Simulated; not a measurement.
# Timings for CH2AuFO: PBE0 and CCSD(T)

CH2AuFO (SMILES O[CH](F)[Au]) has 6 atoms, and is taken here as neutral and with spin multiplicity 1. A run at the CCSD(T)/def2-TZVP level (145 basis functions) finished in 2.6 min, on 1 thread of an Intel Xeon at 2.5 GHz (Skylake/Cascade Lake). Every run below took under five minutes.

Neighbour distances include: Au–C 2.02 Å, C–F 1.36 Å, C–O 1.36 Å, O–H 0.97 Å. Single points, computed with an electronic-structure code. Settings: core potential. Each run used 1 thread of an Intel Xeon at 2.5 GHz (Skylake/Cascade Lake).
- PBE0 (def2-TZVPD, 178 functions; also forces): 19 s; energy −349.96070 hartree, HOMO–LUMO gap 4.65 eV, dipole 1.41 D
- CCSD(T) (def2-TZVP, 145 functions; 3 frozen orbitals): 2.6 min; energy −349.28039 hartree, correlation energy −1.10425 hartree

No ratio is drawn from the two times, since the runs differ in settings.

The CCSD(T)/def2-TZVP run was launched with `dft run input.yaml --threads 1 --pin off --max-ram 2610MiB --events-out events.jsonl --progress --plain --runs-dir runs`.

Times are wall-clock times, each measured once on a host shared with other jobs, which makes it rough. The program was a development build of December 2026, and later builds may differ in speed. Unless noted, its times include a search for a lower state from other starts. Results belong to these settings; their convergence is not shown here.
